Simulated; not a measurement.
# Timings for SiN2H5F: PBE, CCSD(T) and more

SiN2H5F has 9 atoms, and is taken here as neutral and with spin multiplicity 1. A run at the CCSD(T)/def2-TZVPP level (205 basis functions) finished in 38 s, on 4 threads of an Arm Neoverse V2. Every run below took under a minute.

Neighbour distances: Si–N 1.70 Å, F–H 0.94 Å, N–H 1.01 Å. No bond of normal length joins SiN2H4 and HF, which come within 2.30 Å. Single points, run with an electronic-structure code. Each run used 4 threads of an Arm Neoverse V2.

| Method | Basis | Energy (hartree) | Correlation energy (hartree) | HOMO–LUMO gap (eV) | Wall time | Notes |
| --- | --- | --- | --- | --- | --- | --- |
| LDA | def2-TZVPP (205 functions) | −499.28910 | – | – | 0.65 s |  |
| PBE-D4 | def2-TZVPP (205 functions) | −501.62935 | – | – | 1.1 s |  |
| B97M-V | def2-TZVPP (205 functions) | −501.86675 | – | – | 3.9 s |  |
| r²SCAN-D4 | def2-TZVPP (205 functions) | −501.86958 | – | – | 2.0 s |  |
| HF | STO-3G (29 functions) | −493.99084 | – | – | 0.10 s |  |
| B3LYP-D4 | def2-TZVPP (205 functions) | −502.03849 | – | – | 1.4 s |  |
| PBE0-D4 | def2-TZVPP (205 functions) | −501.65941 | – | 6.34 | 1.4 s |  |
| ωB97M-V | def2-TZVPP (205 functions) | −501.91235 | – | – | 4.1 s |  |
| PBE-QIDH | def2-TZVPP (205 functions) | −501.54265 | – | – | 2.5 s | 8 frozen orbitals |
| MP2 | def2-QZVPP (391 functions) | −501.22493 | −0.87467 | – | 8.0 s | 8 frozen orbitals |
| RPA@PBE | def2-TZVPP (205 functions) | −501.56606 | −1.28075 | – | 2.7 s | 8 frozen orbitals |
| CCSD(T) | def2-TZVPP (205 functions) | −501.19545 | −0.86468 | – | 38 s | 8 frozen orbitals |

With matching settings and hardware, PBE-QIDH/def2-TZVPP took about 2.3 times as long as PBE-D4/def2-TZVPP, RPA@PBE/def2-TZVPP about 2.5 times and CCSD(T)/def2-TZVPP about 36 times. No ratio to PBE-D4/def2-TZVPP is drawn for MP2/def2-QZVPP, since the runs differ in settings.

The CCSD(T)/def2-TZVPP run was launched with `dft run in.yaml --threads 4 --pin off --events-out ev --progress --plain --max-ram 9574MiB`.

Each time is the wall time of a single run on a shared host, where other jobs can slow it. The times of the program are those of a development build of December 2026. Unless noted, its times include a search for a lower state from other starts. Results belong to these settings; their convergence is not shown here.
